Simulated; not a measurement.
How long does r²SCAN take for Li3LaAs2?

The system is a crystal of composition Li3LaAs2. A relaxation of cell and atoms at the r²SCAN level (6 atoms, 9×9×6 k mesh) needed 3.7 min, on 1 thread of an Arm Neoverse N1.

Starting cell: 6 atoms, space group P-3m1, edges of 4.344, 4.344 and 7.043 Å, angles of 90°, 90° and 120°, 19.18 Å³ per atom. Relaxations of cell and atoms, computed with an electronic-structure code. Settings: a 9×9×6 k mesh; no spin polarisation.

Method  Basis        Relaxed volume (Å³/atom)  Gap (eV)  Wall time  Hardware
PBE     PAW, 420 eV  19.31                     0.59      56 s       1 thread, Arm Neoverse V2
r²SCAN  PAW, 500 eV  19.27                     0.88      3.7 min    1 thread, Arm Neoverse N1

No ratio is drawn from the two times, since the runs differ in hardware and settings.

The r²SCAN run was launched with:
    dft run input.yaml --threads 1 --pin off --max-ram 2560MiB --backend cpu --events-out ev --progress --plain --runs-dir out

Times are wall-clock times, each measured once on a shared host, where other jobs can slow it. The times of the program are those of a development build of December 2026. Gaps are read on the k mesh, which can miss the band edges. The results hold for the settings shown, and need not be converged.
